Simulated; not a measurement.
# How long does r²SCAN take for CLiOSb?

CLiOSb has 4 atoms, and is taken here as neutral and with spin multiplicity 1. A run at the r²SCAN-D4/def2-SVP level (63 basis functions) took 2.1 s, on 1 thread of an Arm Neoverse V1.

Neighbour distances: C–Sb 1.92 Å, Li–Sb 2.68 Å, C–O 1.19 Å, Li–C 2.15 Å. Single points, run with an electronic-structure code. Hardware for each run: 1 thread of an Arm Neoverse V1.

| Method | Basis | Energy (hartree) | Wall time | Notes |
| --- | --- | --- | --- | --- |
| r²SCAN-D4 | def2-SVP (63 functions) | −361.04428 | 2.1 s | no search from other starts; core potential |
| HF | STO-3G (42 functions) | −6369.94429 | 0.44 s |  |

No ratio is drawn from the two times, since the runs differ in settings.

The r²SCAN-D4/def2-SVP run was launched with `dft run input.yaml --threads 1 --pin off --max-ram 2610MiB --events-out events.jsonl --progress --plain --runs-dir runs`.

Each time is the wall time of a single run on a host shared with other jobs, which makes it rough. The program was a development build of December 2026, and later builds may differ in speed. Unless noted, its times include a search for a lower state from other starts. The results hold for the settings shown, and need not be converged.
